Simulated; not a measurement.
# Timings for GaSiNHO: HF and r²SCAN

GaSiNHO (SMILES [N]=[SiH][O][Ga]) has 5 atoms, and is taken here as neutral and with spin multiplicity 2. A run at the r²SCAN-D4/def2-SVP level (83 basis functions) finished in 2.7 s, on 1 thread of an Intel Xeon 6975P-C (Granite Rapids). Every run below took under ten seconds.

Neighbour distances: Ga–O 1.81 Å, Si–O 1.62 Å, Si–N 1.62 Å, Si–H 1.45 Å. Single points, run with an electronic-structure code. Settings: unrestricted. Hardware for each run: 1 thread of an Intel Xeon 6975P-C (Granite Rapids).

| Method | Basis | Energy (hartree) | Wall time | Notes |
| --- | --- | --- | --- | --- |
| r²SCAN-D4 | def2-SVP (83 functions) | −2344.35509 | 2.7 s | no search from other starts |
| HF | STO-3G (38 functions) | −2314.69118 | 6.9 s |  |

No ratio is drawn from the two times, since the runs differ in settings. ⟨S²⟩ of the unrestricted determinant reaches 2.84, against 0.75 for a pure spin state.

The r²SCAN-D4/def2-SVP run was launched with `dft run input.yaml --threads 1 --pin off --max-ram 2610MiB --events-out events.jsonl --progress --plain --runs-dir runs`.

Times are wall-clock times, each measured once on a host shared with other jobs, which makes it rough. The times of the program are those of a development build of December 2026. Unless noted, its times include a search for a lower state from other starts. The results hold for the settings shown, and need not be converged.
